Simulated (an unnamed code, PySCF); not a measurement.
C5H12NP at 3 levels of theory: results, times and hardware

C5H12NP (SMILES CC1CP(C)(=N)C1) has 19 atoms, and is taken here as neutral and with spin multiplicity 1.

Neighbour distances include: P–N 1.55 Å, C–P 1.83 to 1.88 Å, C–C 1.52 to 1.55 Å, N–H 1.01 Å. Single points, computed with the unnamed code. Hardware for each run: 4 threads of an Arm Neoverse V1.

Method     Basis                     Energy (hartree)  Wall time  Notes
r²SCAN-D4  def2-SVP (162 functions)  −593.35708        3.3 s      no search from other starts
HF         STO-3G (51 functions)     −584.56469        0.32 s

No ratio is drawn from the two times, since the runs differ in settings.

Another geometry was used too. Neighbour distances include: P–N 1.56 Å, C–P 1.82 to 1.88 Å, C–C 1.52 to 1.55 Å, N–H 1.01 Å. NMR calculation with field gradients and fields on a grid, computed with PySCF 2.14.0 (with in-house routines). Settings: pcSseg-1 (186 functions); density fitting; PBE0. Result: mean C shielding 153.1 ppm, mean H shielding 29.99 ppm, HOMO–LUMO gap 7.33 eV.

The r²SCAN-D4/def2-SVP run was launched with:
    dft run input.yaml --threads 4 --pin off --max-ram 7830MiB --events-out events.jsonl --progress --plain --runs-dir runs

Times are wall-clock times, each measured once on a shared host, where other jobs can slow it. The times of the unnamed code are those of a development build of December 2026. Unless noted, its times include a search for a lower state from other starts. Results belong to these settings; their convergence is not shown here.
